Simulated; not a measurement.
# What PBE and HSE06 cost for Li8ZrO6

The system is a crystal of composition Li8ZrO6. A run at the HSE06 level (15 atoms, 4×4×4 k mesh) needed 73 s, on one NVIDIA H100 GPU and 2 threads of an AMD EPYC 7R13 (Zen 3). Every run below took under five minutes.

Cell: 15 atoms, space group R-3, edges of 6.029 Å, angles of 53.8°, 8.84 Å³ per atom. Single points with forces, stress and bands on a path, run with an electronic-structure code. Settings: no spin polarisation. Each one ran with one NVIDIA H100 GPU and 2 threads of an AMD EPYC 7R13 (Zen 3).

| Method | Basis | k mesh | Gap (eV) | Pressure (GPa) | Largest force (eV/Å) | Wall time | Notes |
| --- | --- | --- | --- | --- | --- | --- | --- |
| PBE | PAW, 420 eV | 6×6×6 | 5.01 | 3.0 | 0.074 | 15 s |  |
| r²SCAN | PAW, 500 eV | 6×6×6 | 5.56 | 0.0 | 0.004 | 5.9 s |  |
| HSE06 | PAW, 420 eV | 4×4×4 | 6.65 | −1.0 | 0.167 | 73 s |  |
| PBE0 | PAW, 420 eV | 4×4×4 | 7.42 | −0.9 | 0.167 | 91 s | also fields on a grid |

No ratio to PBE is drawn for r²SCAN, HSE06 or PBE0, since the runs differ in settings.

Starting cell: 15 atoms, space group R-3, edges of 6.085 Å, angles of 53.8°, 9.08 Å³ per atom. Relaxation of cell and atoms, run with an electronic-structure code. Settings: plane waves to 500 eV with PAW; a 6×6×6 k mesh; no spin polarisation. r²SCAN took 39 s on one NVIDIA H100 GPU and 2 threads of an AMD EPYC 7R13 (Zen 3). Result: relaxed volume 8.84 Å³/atom, gap 5.56 eV.

Times are wall-clock times, each measured once on a shared host, where other jobs can slow it. Other jobs may have used the GPU too. The program was a development build of December 2026, and later builds may differ in speed. Gaps are read on the k mesh, which can miss the band edges. The results hold for the settings shown, and need not be converged.
